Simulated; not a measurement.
The cost of calculations on Si8CHO15

The system is a supercell of composition Si8CHO15 with a charge of −1 per cell. A run at the HSE06 level (25 atoms, 1×1×1 shifted k mesh) finished in 5.5 s, on 8 threads of an Intel Xeon 6975P-C (Granite Rapids), building on an earlier run.

Cell: 25 atoms, edges of 8.726, 8.726 and 7.186 Å, angles of 65.7°, 65.7° and 48.6°, 14.65 Å³ per atom. Single points with forces, run with an electronic-structure code. Settings: a 1×1×1 shifted k mesh; no spin polarisation. Each run used 8 threads of an Intel Xeon 6975P-C (Granite Rapids).

Method  Basis                         Gap (eV)  Largest force (eV/Å)  Wall time  Notes
PBE     PAW (an earlier set), 550 eV  3.08      0.007                 1.2 s
r²SCAN  PAW (an earlier set), 500 eV  3.47      0.354                 2.2 s
HSE06   PAW (an earlier set), 420 eV  4.29      0.428                 5.5 s      started from an earlier run; also populations and analysis of states

No ratio to PBE is drawn for r²SCAN or HSE06, since the runs differ in settings.

The HSE06 run was launched with:
    dft run input.yaml --threads 8 --pin off --max-ram 19783MiB --backend cpu --events-out ev --progress --plain --runs-dir out

Each time is the wall time of a single run on a host shared with other jobs, which makes it rough. The program was a development build of December 2026, and later builds may differ in speed. Gaps lie between the cell's highest filled and lowest empty level on the k mesh. The 1×1×1 mesh is coarse, and a denser one would cost more. The results hold for the settings shown, and need not be converged.
